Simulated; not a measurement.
# C3H5FN2Si: results and run times by method

C3H5FN2Si (SMILES Fc1[nH]cnc1[SiH3]) has 12 atoms, and is taken here as neutral and with spin multiplicity 1. A run at the r²SCAN-D4/def2-SVP level (127 basis functions) needed 2.5 s, on 2 threads of an Intel Xeon Platinum 8259CL (Cascade Lake). Every run below took under ten seconds.

Neighbour distances include: Si–C 1.87 Å, C–F 1.33 Å, C–N 1.30 to 1.37 Å, C–C 1.36 Å. Single points, run with an electronic-structure code. Each one ran with 2 threads of an Intel Xeon Platinum 8259CL (Cascade Lake).
- r²SCAN-D4 (def2-SVP, 127 functions; no search from other starts): 2.5 s; energy −615.61492 hartree, HOMO–LUMO gap 5.58 eV
- HF (STO-3G, 44 functions): 0.44 s; energy −606.22920 hartree

No ratio is drawn from the two times, since the runs differ in settings.

The r²SCAN-D4/def2-SVP run was launched with `dft run input.yaml --threads 2 --pin off --max-ram 5220MiB --events-out events.jsonl --progress --plain --runs-dir runs`.

Each time is the wall time of a single run on a shared host, where other jobs can slow it. The times of the program are those of a development build of December 2026. Unless noted, its times include a search for a lower state from other starts. Results belong to these settings; their convergence is not shown here.
